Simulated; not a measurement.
# What PBE and CCSDTQ cost for AlBCl

AlBCl has 3 atoms, and is taken here with a charge of +1 and with spin multiplicity 3, which need not be its ground state. A run at the CCSDTQ/STO-3G level (23 basis functions) took 54 s, on 1 thread of an Intel Xeon Platinum 8259CL (Cascade Lake). Every run below took under five minutes.

Neighbour distances: Al–Cl 2.11 Å, Al–B 2.15 Å. Single points, computed with an electronic-structure code. Each one ran with 1 thread of an Intel Xeon Platinum 8259CL (Cascade Lake).

| Method | Basis | Energy (hartree) | Correlation energy (hartree) | Wall time | Notes |
| --- | --- | --- | --- | --- | --- |
| PBE | cc-pVDZ (50 functions) | −726.69419 | – | 8.5 s | unrestricted |
| B97M-V | cc-pVDZ (50 functions) | −726.89763 | – | 17 s | unrestricted |
| r²SCAN | cc-pVDZ (50 functions) | −726.98986 | – | 16 s | unrestricted; also forces |
| HF | cc-pVDZ (50 functions) | −725.74933 | – | 2.6 s | unrestricted |
| B3LYP | cc-pVDZ (50 functions) | −727.09298 | – | 8.5 s | unrestricted |
| ωB97M-V | cc-pVDZ (50 functions) | −727.00872 | – | 37 s | unrestricted; also forces |
| ωB97X-V | cc-pVDZ (50 functions) | −726.93258 | – | 27 s | unrestricted |
| B2PLYP | cc-pVDZ (50 functions) | −726.76697 | – | 15 s | 11 frozen orbitals; unrestricted |
| MP2 | cc-pVDZ (50 functions) | −725.94658 | −0.19724 | 7.5 s | 11 frozen orbitals; unrestricted; also forces |
| RPA@PBE | cc-pVDZ (50 functions) | −726.11054 | −0.39336 | 16 s | 11 frozen orbitals; unrestricted |
| BCCD | cc-pVDZ (50 functions) | −725.98080 | −0.23147 | 16 s | 11 frozen orbitals; unrestricted |
| CCSD(T) | cc-pVDZ (50 functions) | −726.00059 | −0.25415 | 14 s | no frozen orbitals; unrestricted; no search from other starts |
| CCSDT(Q) | cc-pVDZ (50 functions) | −725.99095 | −0.25010 | 65 s | 11 frozen orbitals; restricted open-shell |
| CCSDTQ | STO-3G (23 functions) | −719.15918 | −0.06470 | 54 s | 11 frozen orbitals; unrestricted; no search from other starts; scalar-relativistic |

No ratio to PBE/cc-pVDZ is drawn for the higher levels, because of different settings or searches for a lower state. MP2/cc-pVDZ gives 85 % of the correlation energy of BCCD/cc-pVDZ. The T1 diagnostic reaches 0.048, so coupled cluster is less dependable here than usual.

The CCSDTQ/STO-3G run was launched with `dft run in.yaml --threads 1 --pin off --events-out ev --progress --plain --max-ram 2393MiB`.

Each time is the wall time of a single run on a host shared with other jobs, which makes it rough. The times of the program are those of a development build of December 2026. Unless noted, its times include a search for a lower state from other starts. Results belong to these settings; their convergence is not shown here.
